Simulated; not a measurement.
# NaSiH3ClF at 11 levels of theory: results, times and hardware

NaSiH3ClF has 7 atoms, and is taken here as neutral and with spin multiplicity 1. A run at the CCSD(T)/def2-SVPD level (116 basis functions) finished in 31 s, on 1 thread of an Intel Xeon at 2.7 GHz. Every run below took under a minute.

Neighbour distances include: Si–Cl 2.08 Å, Na–Cl 2.47 Å, Na–Si 3.27 Å, Na–F 1.81 Å. Single points, computed with an electronic-structure code. Each one ran with 1 thread of an Intel Xeon at 2.7 GHz.

| Method | Basis | Energy (hartree) | Correlation energy (hartree) | Wall time | Notes |
| --- | --- | --- | --- | --- | --- |
| PBE | pcseg-1 (75 functions) | −1013.10657 | – | 2.5 s |  |
| RPBE | pcseg-1 (75 functions) | −1013.55054 | – | 2.6 s |  |
| B97M-V | pcseg-1 (75 functions) | −1013.35953 | – | 19 s |  |
| HF | pcseg-1 (75 functions) | −1011.45591 | – | 1.4 s |  |
| B3LYP-D3(BJ) | pcseg-1 (75 functions) | −1013.72936 | – | 3.9 s |  |
| ωB97M-V | pcseg-1 (75 functions) | −1013.55515 | – | 12 s |  |
| ωB97X-V | pcseg-1 (75 functions) | −1013.47546 | – | 15 s |  |
| B2PLYP | pcseg-1 (75 functions) | −1013.17323 | – | 6.0 s | 12 frozen orbitals |
| MP2 | pcseg-1 (75 functions) | −1011.88954 | −0.43363 | 2.1 s | 12 frozen orbitals |
| RPA@PBE | pcseg-1 (75 functions) | −1012.12319 | −0.70172 | 4.8 s | 12 frozen orbitals |
| CCSD(T) | pcseg-1 (75 functions) | −1011.92714 | −0.47122 | 6.6 s | 12 frozen orbitals |
| CCSD(T) | def2-SVPD (116 functions) | −1011.73102 | −0.52973 | 31 s | 12 frozen orbitals |

At the same numerical settings on the same kind of machine, B97M-V/pcseg-1 took about 7.5 times as long as PBE/pcseg-1, ωB97M-V/pcseg-1 about 4.9 times and B2PLYP/pcseg-1 about 2.4 times. No ratio to PBE/pcseg-1 is drawn for some of the others, because of different settings, searches for a lower state or possibly different loads on the hosts. MP2/pcseg-1 gives 92 % of the correlation energy of CCSD(T)/pcseg-1.

The CCSD(T)/def2-SVPD run was launched with `dft run job.yaml --threads 1 --pin off --max-ram 2610MiB --events-out events.jsonl --progress --plain --runs-dir runs`.

Each time is the wall time of a single run on a host shared with other jobs, which makes it rough. The times of the program are those of a development build of December 2026. Unless noted, its times include a search for a lower state from other starts. Results belong to these settings; their convergence is not shown here.
